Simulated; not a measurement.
# Timings for AlH3O: PBE, CCSDT(Q) and more

AlH3O has 5 atoms, and is taken here as neutral and with spin multiplicity 5, which need not be its ground state. A run at the CCSDT(Q)/cc-pVDZ level (47 basis functions) finished in 43 s, on 1 thread of an Arm Neoverse V1. Every run below took under five minutes.

Neighbour distances: Al–O 1.71 Å, Al–H 1.84 Å, O–H 0.95 Å. Single points, computed with an electronic-structure code. Hardware for each run: 1 thread of an Arm Neoverse V1.

| Method | Basis | Energy (hartree) | Correlation energy (hartree) | Dipole (D) | Wall time | Notes |
| --- | --- | --- | --- | --- | --- | --- |
| PBE | cc-pVDZ (47 functions) | −318.92513 | – | – | 4.3 s | unrestricted |
| r²SCAN | cc-pVDZ (47 functions) | −319.09248 | – | 2.11 | 6.0 s | unrestricted; also forces |
| HF | cc-pVDZ (47 functions) | −318.26484 | – | – | 0.36 s | unrestricted |
| B3LYP | cc-pVDZ (47 functions) | −319.16087 | – | – | 1.6 s | unrestricted |
| BHLYP | cc-pVDZ (47 functions) | −319.09570 | – | – | 1.6 s | unrestricted |
| CAM-B3LYP | cc-pVDZ (47 functions) | −319.10987 | – | – | 1.8 s | unrestricted |
| B2PLYP | cc-pVDZ (47 functions) | −318.94781 | – | – | 1.7 s | 6 frozen orbitals; unrestricted |
| MP2 | cc-pVDZ (47 functions) | −318.48578 | −0.22094 | – | 0.63 s | 6 frozen orbitals; unrestricted; no search from other starts; also forces |
| RPA@PBE | cc-pVDZ (47 functions) | −318.63630 | −0.40203 | – | 6.5 s | 6 frozen orbitals; unrestricted |
| FIC-NEVPT4(SD)(4,7) | STO-3G (17 functions) | −314.18151 | – | – | 1.6 s | frozen core; restricted open-shell |
| CCSD(T) | cc-pVDZ (47 functions) | −318.50452 | −0.23968 | – | 7.0 s | 6 frozen orbitals; unrestricted; also forces |
| CCSDT | 6-31G* (40 functions) | −318.45854 | −0.22475 | – | 93 s | 6 frozen orbitals; unrestricted; also forces |
| CCSDT(Q) | cc-pVDZ (47 functions) | −318.50615 | −0.24130 | – | 43 s | 6 frozen orbitals; unrestricted |

No ratio to PBE/cc-pVDZ is drawn for the higher levels, because of different settings or searches for a lower state. CCSDT(Q)/cc-pVDZ lies 1.63 millihartree below CCSD(T)/cc-pVDZ.

The CCSDT(Q)/cc-pVDZ run was launched with `dft run in.yaml --threads 1 --pin off --events-out ev --progress --plain --max-ram 2393MiB`.

Times are wall-clock times, each measured once on a host shared with other jobs, which makes it rough. The program was a development build of December 2026, and later builds may differ in speed. Unless noted, its times include a search for a lower state from other starts. Results belong to these settings; their convergence is not shown here.
